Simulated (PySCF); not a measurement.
# The cost of calculations on C6H8FN

C6H8FN (SMILES CC(F)=C(C)CC#N) has 16 atoms, and is taken here as neutral and with spin multiplicity 1. An NMR calculation at the PBE0/pcSseg-1 level (176 basis functions) took 58 s in PySCF, on 1 thread of an Intel Xeon at 2.5 GHz.

Neighbour distances: C–F 1.36 Å, C–N 1.14 Å, C–C 1.33 to 1.51 Å, C–H 1.09 to 1.10 Å. NMR calculation, run with PySCF 2.14.0 (with in-house routines). Settings: pcSseg-1 (176 functions); density fitting. PBE0 took 58 s on 1 thread of an Intel Xeon at 2.5 GHz. Result: mean C shielding 111.9 ppm, mean H shielding 29.45 ppm, HOMO–LUMO gap 7.31 eV.

Another geometry was used too. Neighbour distances: C–F 1.36 Å, C–N 1.14 Å, C–C 1.33 to 1.51 Å, C–H 1.09 Å. TDDFT calculation with polarisability, run with PySCF 2.14.0 (with in-house routines). Settings: STO-3G (48 functions); density fitting. KT2 (1 singlet; Tamm–Dancoff) took 7.7 s on 1 thread of an Arm Neoverse V1. Result: lowest singlet excitation 6.63 eV, HOMO–LUMO gap 5.55 eV.

Times are wall-clock times, each measured once on a shared host, where other jobs can slow it. The results hold for the settings shown, and need not be converged.
